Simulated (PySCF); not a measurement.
# C5H11F2NO2: results and run times by method

C5H11F2NO2 (SMILES CNC(=O)C(F)F.COC) has 21 atoms, and is taken here as neutral and with spin multiplicity 1. An NMR calculation at the PBE0/pcSseg-1 level (225 basis functions) finished in 63 s in PySCF, on 1 thread of an Intel Xeon Platinum 8488C (Sapphire Rapids). Every run below took under five minutes.

Neighbour distances include: C–F 1.36 Å, C–O 1.21 to 1.41 Å, C–N 1.33 to 1.44 Å, C–C 1.55 Å. No bond of normal length joins C3H5F2NO and C2H6O, which come within 1.90 Å. NMR calculations, computed with PySCF 2.14.0 (with in-house routines). Settings: pcSseg-1 (225 functions); density fitting. Each run used 1 thread of an Intel Xeon Platinum 8488C (Sapphire Rapids).

| Method | Mean C shielding (ppm) | Mean H shielding (ppm) | HOMO–LUMO gap (eV) | Wall time | Notes |
| --- | --- | --- | --- | --- | --- |
| B97-2 | 100.2 | 27.80 | 7.38 | 57 s |  |
| PBE0 | 99.8 | 27.69 | 7.70 | 63 s | also field gradients |

No ratio is drawn from the two times, since the runs differ in settings.

Each time is the wall time of a single run on a host shared with other jobs, which makes it rough. Results belong to these settings; their convergence is not shown here.
